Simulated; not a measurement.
# Hf31ZnO63: results and run times by method

The system is a supercell of composition Hf31ZnO63. A run at the HSE06 level (95 atoms, 1×1×1 k mesh) took 25 s, on one NVIDIA H100 GPU and 4 threads of an AMD EPYC 7R13 (Zen 3), building on an earlier run.

Cell: 95 atoms, edges of 10.589, 11.438 and 10.203 Å, angles of 90°, 90° and 62.4°, 11.53 Å³ per atom. Single points with forces, run with an electronic-structure code. Settings: a 1×1×1 k mesh; no spin polarisation. Each one ran with one NVIDIA H100 GPU and 4 threads of an AMD EPYC 7R13 (Zen 3).

| Method | Basis | Gap (eV) | Largest force (eV/Å) | Wall time | Notes |
| --- | --- | --- | --- | --- | --- |
| PBE | PAW (an earlier set), 420 eV | 3.73 | 0.014 | 5.6 s | started from an earlier run |
| r²SCAN | PAW (an earlier set), 500 eV | 4.12 | 0.184 | 6.2 s |  |
| HSE06 | PAW (an earlier set), 420 eV | 5.25 | 0.245 | 25 s | started from an earlier run; also populations and analysis of states |

No ratio to PBE is drawn for r²SCAN or HSE06, since the runs differ in settings. From PBE to HSE06 the gap goes from 3.73 to 5.25 eV.

Each time is the wall time of a single run on a host shared with other jobs, which makes it rough. Other jobs may have used the GPU too. The program was a development build of December 2026, and later builds may differ in speed. Gaps lie between the cell's highest filled and lowest empty level on the k mesh. Results belong to these settings; their convergence is not shown here.
